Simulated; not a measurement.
AlSiH2: results and run times by method

AlSiH2 has 4 atoms, and is taken here with a charge of +1 and with spin multiplicity 5, which need not be its ground state. A run at the CCSD(T)/def2-QZVPP level (200 basis functions) needed 17 s, on 4 threads of an Arm Neoverse V2. Every run below took under five minutes.

Neighbour distances: Al–Si 2.41 Å, Al–H 1.58 Å. Single points, computed with an electronic-structure code.

Method    Basis                       Energy (hartree)  Correlation energy (hartree)  Wall time  Hardware                                            Notes
BLYP      6-31G (30 functions)        −532.53475        –                             2.0 s      1 thread, Arm Neoverse V1                           unrestricted
PBE       6-31G (30 functions)        −532.24693        –                             2.2 s      1 thread, Arm Neoverse V1                           unrestricted
r²SCAN    6-31G (30 functions)        −532.47912        –                             4.9 s      1 thread, Arm Neoverse V1                           unrestricted
HF        6-31G (30 functions)        −531.47124        –                             0.75 s     1 thread, Arm Neoverse V1                           unrestricted
B3LYP     6-31G (30 functions)        −532.56629        –                             1.3 s      1 thread, Arm Neoverse V1                           unrestricted
PBE0      6-31G (30 functions)        −532.29148        –                             1.3 s      1 thread, Arm Neoverse V1                           unrestricted
ωB97M-V   6-31G (30 functions)        −532.47318        –                             7.0 s      1 thread, Arm Neoverse V1                           unrestricted
B2PLYP    6-31G (30 functions)        −532.25587        –                             1.4 s      1 thread, Arm Neoverse V1                           10 frozen orbitals; unrestricted
MP2       6-31G (30 functions)        −531.51187        −0.04893                      0.75 s     1 thread, Arm Neoverse V1                           10 frozen orbitals; restricted open-shell; no search from other starts; also forces
RPA@PBE   6-31G (30 functions)        −531.60187        −0.15268                      4.1 s      1 thread, Arm Neoverse V1                           10 frozen orbitals; unrestricted
CCSD(T)   6-31G (30 functions)        −531.54556        −0.07432                      1.3 s      1 thread, Arm Neoverse V1                           10 frozen orbitals; unrestricted
CCSD(T)   cc-pVTZ (96 functions)      −531.71751        −0.15770                      7.5 s      1 × NVIDIA H100 + 2 threads, AMD EPYC 7R13 (Zen 3)  10 frozen orbitals; unrestricted; also forces
CCSD(T)   def2-QZVPP (200 functions)  −531.73197        −0.16479                      17 s       4 threads, Arm Neoverse V2                          10 frozen orbitals; unrestricted
CCSDT(Q)  6-31G (30 functions)        −531.54658        −0.07533                      4.0 s      1 thread, Arm Neoverse V1                           10 frozen orbitals; unrestricted
full CI   6-31G (30 functions)        −531.54659        –                             66 s       1 thread, Arm Neoverse V1                           10 frozen orbitals; restricted open-shell

No ratio to PBE/6-31G is drawn for the higher levels, because of different hardware or settings or searches for a lower state. CCSDT(Q)/6-31G lies 1.02 millihartree below CCSD(T)/6-31G.

The CCSD(T)/def2-QZVPP run was launched with:
    dft run in.yaml --threads 4 --pin off --events-out ev --progress --plain --max-ram 9574MiB

Each time is the wall time of a single run on a host shared with other jobs, which makes it rough. Other jobs may have used the GPU too. The program was a development build of December 2026, and later builds may differ in speed. Unless noted, its times include a search for a lower state from other starts. The results hold for the settings shown, and need not be converged.
